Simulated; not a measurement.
# How long does r²SCAN take for Rb2HfS3?

The system is a crystal of composition Rb2HfS3. A run at the r²SCAN level (12 atoms, 4×4×4 k mesh) finished in 60 s, on 1 thread of an Intel Xeon 6975P-C (Granite Rapids). Every run below took under ten minutes.

Cell: 12 atoms, space group Cmc2_1, edges of 8.742, 8.742 and 6.818 Å, angles of 90°, 90° and 61.8°, 38.25 Å³ per atom. Single points with forces and stress, run with an electronic-structure code. Settings: a 4×4×4 k mesh; no spin polarisation. Hardware for each run: 1 thread of an Intel Xeon 6975P-C (Granite Rapids).

| Method | Basis | Gap (eV) | Pressure (GPa) | Largest force (eV/Å) | Wall time | Notes |
| --- | --- | --- | --- | --- | --- | --- |
| PBE | PAW, 420 eV | 2.97 | 0.0 | 0.008 | 4.9 min | also bands on a path, DOS, populations and fields on a grid |
| r²SCAN | PAW, 500 eV | 3.30 | −0.6 | 0.167 | 60 s |  |

No cost ratio is given, since the runs differ in settings.

The r²SCAN run was launched with `dft run input.yaml --threads 1 --pin off --max-ram 2560MiB --backend cpu --events-out ev --progress --plain --runs-dir out`.

Each time is the wall time of a single run on a host shared with other jobs, which makes it rough. The program was a development build of December 2026, and later builds may differ in speed. Gaps are read on the k mesh, which can miss the band edges. Results belong to these settings; their convergence is not shown here.
